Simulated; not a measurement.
# The cost of calculations on C4H14Si2

C4H14Si2 (SMILES CC[SiH2]CC[SiH3]) has 20 atoms, and is taken here as neutral and with spin multiplicity 1. A run at the r²SCAN-D4/def2-SVP level (162 basis functions) took 2.6 s, on 4 threads of an Arm Neoverse V1. Every run below took under ten seconds.

Neighbour distances: Si–C 1.90 to 1.91 Å, C–C 1.52 to 1.53 Å, Si–H 1.46 to 1.47 Å, C–H 1.09 Å. Single points, computed with an electronic-structure code. Each one ran with 4 threads of an Arm Neoverse V1.
- r²SCAN-D4 (def2-SVP, 162 functions; no search from other starts): 2.6 s; energy −739.37801 hartree
- HF (STO-3G, 52 functions): 0.22 s; energy −729.03137 hartree

No cost ratio is given, since the runs differ in settings.

The r²SCAN-D4/def2-SVP run was launched with `dft run input.yaml --threads 4 --pin off --max-ram 7830MiB --events-out events.jsonl --progress --plain --runs-dir runs`.

Times are wall-clock times, each measured once on a host shared with other jobs, which makes it rough. The program was a development build of December 2026, and later builds may differ in speed. Unless noted, its times include a search for a lower state from other starts. Results belong to these settings; their convergence is not shown here.
